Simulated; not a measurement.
# How long does CCSD(T) take for SnHSF2?

SnHSF2 (SMILES [F][Sn]([F])[SH]) has 5 atoms, and is taken here as neutral and with spin multiplicity 2. A run at the CCSD(T)/def2-TZVPP level (168 basis functions) finished in 99 s, on 4 threads of an Intel Xeon at 2.6 GHz.

Neighbour distances: Sn–S 2.42 Å, Sn–F 1.92 Å, S–H 1.35 Å. Single points, run with an electronic-structure code. Settings: unrestricted; core potential. Each run used 4 threads of an Intel Xeon at 2.6 GHz.

| Method | Basis | Energy (hartree) | Correlation energy (hartree) | Dipole (D) | Wall time | Notes |
| --- | --- | --- | --- | --- | --- | --- |
| BLYP-D4 | def2-TZVPP (168 functions) | −812.91306 | – | – | 2.1 s |  |
| revPBE-D4 | def2-TZVPP (168 functions) | −812.88096 | – | – | 1.9 s |  |
| B97M-V | def2-TZVPP (168 functions) | −812.78754 | – | – | 6.0 s |  |
| r²SCAN-D4 | def2-TZVPP (168 functions) | −812.93894 | – | 3.15 | 4.1 s | also forces |
| HSE06-D4 | def2-TZVPP (168 functions) | −812.62290 | – | – | 2.7 s |  |
| LC-ωPBE | def2-TZVPP (168 functions) | −812.76755 | – | – | 2.8 s |  |
| PBE0-D4 | def2-TZVPP (168 functions) | −812.63961 | – | – | 2.6 s |  |
| B2PLYP | def2-TZVPP (168 functions) | −812.52171 | – | – | 3.9 s | 11 frozen orbitals |
| MP2 | def2-QZVPP (296 functions) | −811.80224 | −1.25391 | – | 11 s | 11 frozen orbitals |
| RPA@PBE | def2-TZVPP (168 functions) | −811.91645 | −1.46888 | – | 4.5 s | 11 frozen orbitals |
| CCSD(T) | def2-TZVPP (168 functions) | −811.54160 | −1.01797 | – | 99 s | 11 frozen orbitals |

No ratio to BLYP-D4/def2-TZVPP is drawn for the higher levels, because of different settings or searches for a lower state.

The CCSD(T)/def2-TZVPP run was launched with `dft run in.yaml --threads 4 --pin off --events-out ev --progress --plain --max-ram 10444MiB`.

Times are wall-clock times, each measured once on a host shared with other jobs, which makes it rough. The times of the program are those of a development build of December 2026. Unless noted, its times include a search for a lower state from other starts. The results hold for the settings shown, and need not be converged.
